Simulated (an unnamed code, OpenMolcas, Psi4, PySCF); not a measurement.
# The cost of calculations on B2NH5

B2NH5 (SMILES BNB) has 8 atoms, and is taken here as neutral and with spin multiplicity 1. A run at the CCSD(T)/aug-cc-pVDZ level (114 basis functions) needed 26 s in the unnamed code, on 1 thread of an Arm Neoverse V1.

Neighbour distances: B–N 1.42 Å, N–H 1.01 Å, B–H 1.19 to 1.20 Å. Single points, run with the unnamed code. Settings: aug-cc-pVDZ (114 functions). Hardware for each run: 1 thread of an Arm Neoverse V1.

| Method | Energy (hartree) | Correlation energy (hartree) | HOMO–LUMO gap (eV) | Wall time | Notes |
| --- | --- | --- | --- | --- | --- |
| PBE | −107.33940 | – | 5.31 | 7.8 s |  |
| revPBE | −107.47154 | – | 5.41 | 9.0 s |  |
| r²SCAN | −107.43442 | – | 6.07 | 13 s |  |
| HF | −106.79301 | – | 13.68 | 3.9 s |  |
| B3LYP | −107.52456 | – | 7.38 | 9.0 s |  |
| PBE0 | −107.36469 | – | 7.78 | 7.8 s |  |
| ωB97M-V | −107.44648 | – | 11.95 | 72 s |  |
| B2PLYP | −107.38915 | – | – | 12 s | 3 frozen orbitals |
| MP2 | −107.14478 | −0.35177 | – | 4.2 s | 3 frozen orbitals |
| RPA@PBE | −107.38806 | −0.61885 | – | 17 s | 3 frozen orbitals |
| CCSD(T) | −107.19544 | −0.40243 | – | 26 s | 3 frozen orbitals |

At the same numerical settings on the same kind of machine, B2PLYP took about 1.6 times as long as PBE, MP2 about 0.54 times and RPA@PBE about 2.2 times. A ratio under one can come from fewer iterations or a quieter host. No ratio to PBE is drawn for CCSD(T), since the runs differ in settings. MP2 gives 87 % of the correlation energy of CCSD(T).

The geometry is the same as above. Single points, computed with PySCF 2.14.0. Settings: aug-cc-pVDZ (114 functions). Each run used 1 thread of an Intel Xeon at 2.7 GHz.

| Method | Energy (hartree) | Correlation energy (hartree) | HOMO–LUMO gap (eV) | Dipole (D) | Notes |
| --- | --- | --- | --- | --- | --- |
| PBE | −107.33940 | – | 5.31 | 1.28 |  |
| r²SCAN | −107.43443 | – | 6.07 | 1.25 |  |
| B3LYP | −107.52456 | – | 7.38 | 1.23 |  |
| CCSD(T) | −107.19544 | −0.40243 | – | – | 3 frozen orbitals |

The geometry is the same as above. Single points, computed with OpenMolcas 26.06. Settings: aug-cc-pVDZ (114 functions). Hardware for each run: 1 thread of an Arm Neoverse V2.

| Method | Energy (hartree) | Correlation energy (hartree) | HOMO–LUMO gap (eV) | Dipole (D) | Notes |
| --- | --- | --- | --- | --- | --- |
| PBE | −107.33940 | – | 5.31 | 1.28 | also forces |
| r²SCAN | −107.43442 | – | 6.07 | 1.25 | also forces |
| HF | −106.79301 | – | 13.68 | 1.13 | also forces |
| B3LYP | −107.52456 | – | 7.38 | 1.23 | also forces |
| B2PLYP | −107.38915 | – | – | – | 3 frozen orbitals |
| MP2 | −107.14478 | −0.35177 | – | – | 3 frozen orbitals |
| CCSD(T) | −107.19544 | −0.40243 | – | – | 3 frozen orbitals; Cholesky decomposition |

The geometry is the same as above. Single points, computed with Psi4 1.11.

| Method | Basis | Energy (hartree) | Correlation energy (hartree) | HOMO–LUMO gap (eV) | Dipole (D) | Hardware | Notes |
| --- | --- | --- | --- | --- | --- | --- | --- |
| BLYP | def2-TZVP (123 functions) | −107.48749 | – | 5.48 | 1.31 | 1 thread, Intel Xeon 6975P-C (Granite Rapids) |  |
| r²SCAN-D4 | def2-SVP (67 functions) | −107.34503 | – | 6.11 | 1.37 | 1 thread, Intel Xeon 6975P-C (Granite Rapids) | density fitting |
| HSE06 | aug-cc-pVDZ (114 functions) | −107.37488 | – | 7.01 | 1.23 | 1 thread, Intel Xeon 6975P-C (Granite Rapids) | also forces |
| CCSD(T) | 6-31G* (52 functions) | −107.13034 | −0.35060 | – | – | 1 thread, Intel Xeon Platinum 8488C (Sapphire Rapids) | 3 frozen orbitals |

No ratio to BLYP/def2-TZVP is drawn for r²SCAN-D4/def2-SVP, HSE06/aug-cc-pVDZ or CCSD(T)/6-31G*, since the runs differ in hardware or settings. A busy host probably lengthened the run of CCSD(T)/6-31G*.

The CCSD(T)/aug-cc-pVDZ (unnamed code) run was launched with `dft run in.yaml --threads 1 --pin off --max-ram 3480MiB --events-out events.jsonl --progress --plain --runs-dir runs`.

Times are wall-clock times, each measured once on a host shared with other jobs, which makes it rough. The times of the unnamed code are those of a development build of December 2026. Unless noted, its times include a search for a lower state from other starts. Results belong to these settings; their convergence is not shown here.
